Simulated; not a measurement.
# How long does BHLYP take for CH5Al2FOSi?

CH5Al2FOSi has 11 atoms, and is taken here as neutral and with spin multiplicity 1. A geometry optimisation at the BHLYP-D4/def2-SVP level (121 basis functions) finished in 2.2 min, on 2 threads of an AMD EPYC 7B13 (Zen 3). Every run below took under five minutes.

Neighbour distances at the start include: Al–Si 2.36 Å, Al–Al 2.84 Å, Si–F 1.66 Å, Al–O 1.83 to 1.88 Å. Geometry optimisations, run with an electronic-structure code.
- PBE-D4 (STO-3G, 47 functions; no search from other starts): 49 s on 1 thread of an Arm Neoverse V1; energy −977.81613 hartree, dipole 0.67 D
- BHLYP-D4 (def2-SVP, 121 functions): 2.2 min on 2 threads of an AMD EPYC 7B13 (Zen 3); energy −990.20242 hartree, dipole 1.14 D

No ratio is drawn from the two times, since the runs differ in hardware and settings.

The BHLYP-D4/def2-SVP run was launched with `dft run input.yaml --threads 2 --pin off --max-ram 3072MiB --backend cpu --events-out ev --progress --plain --runs-dir out`.

Times are wall-clock times, each measured once on a shared host, where other jobs can slow it. The program was a development build of December 2026, and later builds may differ in speed. Unless noted, its times include a search for a lower state from other starts. Results belong to these settings; their convergence is not shown here.
